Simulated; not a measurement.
# The cost of calculations on Si11AsN16

The system is a supercell of composition Si11AsN16 with a charge of +1 per cell. A run at the HSE06 level (28 atoms, 1×1×1 shifted k mesh) finished in 8.2 s, on 8 threads of an Intel Xeon Platinum 8488C (Sapphire Rapids), building on an earlier run. Every run below took under ten seconds.

Cell: 28 atoms, edges of 7.663, 7.663 and 5.852 Å, angles of 90°, 90° and 120°, 10.63 Å³ per atom. Single points with forces, run with an electronic-structure code. Settings: a 1×1×1 shifted k mesh; no spin polarisation. Each run used 8 threads of an Intel Xeon Platinum 8488C (Sapphire Rapids).
- PBE (plane waves to 550 eV with PAW (an earlier set)): 1.9 s; gap 4.05 eV, largest force 0.010 eV/Å
- r²SCAN (plane waves to 500 eV with PAW (an earlier set)): 2.3 s; gap 4.59 eV, largest force 0.241 eV/Å
- HSE06 (plane waves to 420 eV with PAW (an earlier set); started from an earlier run; also populations and analysis of states): 8.2 s; gap 5.73 eV, largest force 0.370 eV/Å

No ratio to PBE is drawn for r²SCAN or HSE06, since the runs differ in settings.

The HSE06 run was launched with `dft run input.yaml --threads 8 --pin off --max-ram 19783MiB --backend cpu --events-out ev --progress --plain --runs-dir out`.

Times are wall-clock times, each measured once on a host shared with other jobs, which makes it rough. The times of the program are those of a development build of December 2026. Gaps lie between the cell's highest filled and lowest empty level on the k mesh. The 1×1×1 mesh is coarse, and a denser one would cost more. Results belong to these settings; their convergence is not shown here.
